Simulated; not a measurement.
The cost of calculations on C2H3AlBF

C2H3AlBF (SMILES B=C=[CH][AlH][F]) has 8 atoms, and is taken here as neutral and with spin multiplicity 1. A run at the r²SCAN-D4/def2-SVP level (89 basis functions) finished in 4.8 s, on 1 thread of an Intel Xeon at 2.5 GHz (Skylake/Cascade Lake). Every run below took under ten seconds.

Neighbour distances include: Al–F 1.65 Å, Al–C 1.99 Å, C–C 1.33 Å, B–C 1.37 Å. Single points, run with an electronic-structure code. Each one ran with 1 thread of an Intel Xeon at 2.5 GHz (Skylake/Cascade Lake).

Method     Basis                    Energy (hartree)  Wall time  Notes
r²SCAN-D4  def2-SVP (89 functions)  −444.73092        4.8 s      no search from other starts
HF         STO-3G (32 functions)    −437.87521        0.80 s

No cost ratio is given, since the runs differ in settings.

The r²SCAN-D4/def2-SVP run was launched with:
    dft run input.yaml --threads 1 --pin off --max-ram 2610MiB --events-out events.jsonl --progress --plain --runs-dir runs

Times are wall-clock times, each measured once on a host shared with other jobs, which makes it rough. The times of the program are those of a development build of December 2026. Unless noted, its times include a search for a lower state from other starts. The results hold for the settings shown, and need not be converged.
